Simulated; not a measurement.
# What PBE and PBE0 cost for InHO2

InHO2 has 4 atoms, and is taken here with a charge of −1 and with spin multiplicity 2. A run at the PBE0-D4/def2-TZVPD level (145 basis functions) needed 3.8 s, on 2 threads of an Arm Neoverse V2, building on an earlier run. Every run below took under ten seconds.

Neighbour distances: In–O 2.13 Å, O–O 1.46 Å, O–H 0.97 Å. Single points, run with an electronic-structure code. Settings: def2-TZVPD (145 functions); unrestricted; no search from other starts; core potential; started from an earlier run. Each run used 2 threads of an Arm Neoverse V2.

| Method | Energy (hartree) | Wall time |
| --- | --- | --- |
| PBE-D4 | −341.06850 | 2.8 s |
| PBE0-D4 | −341.04527 | 3.8 s |

No cost ratio is given, because of a start from an earlier run. The highest filled level lies above zero in at least one run, where the extra charge is then held only by the finite basis.

The PBE0-D4 run was launched with `dft run in.yaml --threads 2 --pin off --events-out ev --progress --plain --max-ram 4352MiB`.

Each time is the wall time of a single run on a shared host, where other jobs can slow it. The program was a development build of December 2026, and later builds may differ in speed. Results belong to these settings; their convergence is not shown here.
